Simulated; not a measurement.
How long does r²SCAN take for TiRu6?

The system is a crystal of composition TiRu6. A run at the r²SCAN level (7 atoms, 6×6×6 k mesh) took 54 s, on 1 thread of an Intel Xeon at 2.5 GHz (Skylake/Cascade Lake). Every run below took under a minute.

Cell: 7 atoms, space group R-3, edges of 4.701 Å, angles of 99.4°, 14.16 Å³ per atom. Single points with forces and stress, run with an electronic-structure code. Settings: a 6×6×6 k mesh; no spin polarisation. Each run used 1 thread of an Intel Xeon at 2.5 GHz (Skylake/Cascade Lake).

Method  Basis        Gap (eV)  Pressure (GPa)  Largest force (eV/Å)  Wall time
PBE     PAW, 420 eV  none      0.2             0.026                 23 s
r²SCAN  PAW, 500 eV  none      −5.4            0.134                 54 s

No cost ratio is given, since the runs differ in settings.

The r²SCAN run was launched with:
    dft run input.yaml --threads 1 --pin off --max-ram 2560MiB --backend cpu --events-out ev --progress --plain --runs-dir out

Times are wall-clock times, each measured once on a shared host, where other jobs can slow it. The program was a development build of December 2026, and later builds may differ in speed. Results belong to these settings; their convergence is not shown here.
